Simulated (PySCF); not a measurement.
What BHandHLYP and mPW1PW91 cost for C7H9N

C7H9N (SMILES [H]N=C1C=C(C=C)CC1) has 17 atoms, and is taken here as neutral and with spin multiplicity 1. An NMR calculation at the mPW1PW91/def2-SVPD level (232 basis functions) took 63 s in PySCF, on 1 thread of an Arm Neoverse N1. Every run below took under five minutes.

Neighbour distances: C–N 1.27 Å, C–C 1.33 to 1.53 Å, N–H 1.02 Å, C–H 1.08 to 1.09 Å. TDDFT calculation with polarisability, computed with PySCF 2.14.0 (with in-house routines). Settings: 3-21G (90 functions); density fitting. BHandHLYP (6 singlets) took 17 s on 1 thread of an Arm Neoverse N1. Result: lowest singlet excitation 4.60 eV, HOMO–LUMO gap 7.07 eV.

The geometry is the same as above. NMR calculation with field gradients, computed with PySCF 2.14.0 (with in-house routines). Settings: def2-SVPD (232 functions); density fitting; continuum solvent, water. mPW1PW91 took 63 s on 1 thread of an Arm Neoverse N1. Result: mean C shielding 80.4 ppm, mean H shielding 26.80 ppm, HOMO–LUMO gap 5.13 eV.

Times are wall-clock times, each measured once on a shared host, where other jobs can slow it. The results hold for the settings shown, and need not be converged.
